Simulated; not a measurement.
# The cost of calculations on SiH2SF

SiH2SF (SMILES F.[SiH-]=S) has 5 atoms, and is taken here with a charge of −1 and with spin multiplicity 1. A run at the r²SCAN-D4/def2-SVPD level (90 basis functions) took 3.9 s, on 1 thread of an AMD EPYC (Zen 3).

Neighbour distances: Si–S 2.08 Å, Si–H 1.50 Å, F–H 1.08 Å. No bond of normal length joins HF and SiHS, which come within 1.72 Å. Single points, computed with an electronic-structure code. Each run used 1 thread of an AMD EPYC (Zen 3).

| Method | Basis | Energy (hartree) | Wall time | Notes |
| --- | --- | --- | --- | --- |
| r²SCAN-D4 | def2-SVPD (90 functions) | −788.41974 | 3.9 s | no search from other starts |
| HF | STO-3G (25 functions) | −777.73013 | 0.46 s |  |

No ratio is drawn from the two times, since the runs differ in settings.

The r²SCAN-D4/def2-SVPD run was launched with `dft run input.yaml --threads 1 --pin off --max-ram 2610MiB --events-out events.jsonl --progress --plain --runs-dir runs`.

Times are wall-clock times, each measured once on a shared host, where other jobs can slow it. The times of the program are those of a development build of December 2026. Unless noted, its times include a search for a lower state from other starts. Results belong to these settings; their convergence is not shown here.
